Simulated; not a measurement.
# The cost of calculations on MgBH3Se

MgBH3Se has 6 atoms, and is taken here as neutral and with spin multiplicity 1. A run at the CCSD(T)/def2-TZVPP level (153 basis functions) needed 46 s, on 2 threads of an Arm Neoverse V2.

Neighbour distances include: Mg–Se 2.44 Å, B–Se 1.89 Å, Mg–B 2.52 Å, Mg–H 1.69 to 2.10 Å. Single points, run with an electronic-structure code. Settings: def2-TZVPP (153 functions). Each one ran with 2 threads of an Arm Neoverse V2.
- PBE-D4: 2.1 s; energy −2627.79648 hartree
- r²SCAN-D4: 4.5 s; energy −2628.27354 hartree
- B3LYP-D4: 2.8 s; energy −2628.40089 hartree
- PBE0-D4: 2.7 s; energy −2627.90218 hartree, HOMO–LUMO gap 5.60 eV
- ωB97M-V: 11 s; energy −2628.15980 hartree
- CCSD(T) (11 frozen orbitals): 46 s; energy −2626.56371 hartree, correlation energy −0.63293 hartree

On like hardware and at like settings, r²SCAN-D4 took about 2.1 times as long as PBE-D4, ωB97M-V about 5.0 times and CCSD(T) about 22 times.

The CCSD(T) run was launched with `dft run in.yaml --threads 2 --pin off --events-out ev --progress --plain --max-ram 4352MiB`.

Each time is the wall time of a single run on a shared host, where other jobs can slow it. The program was a development build of December 2026, and later builds may differ in speed. Unless noted, its times include a search for a lower state from other starts. The results hold for the settings shown, and need not be converged.
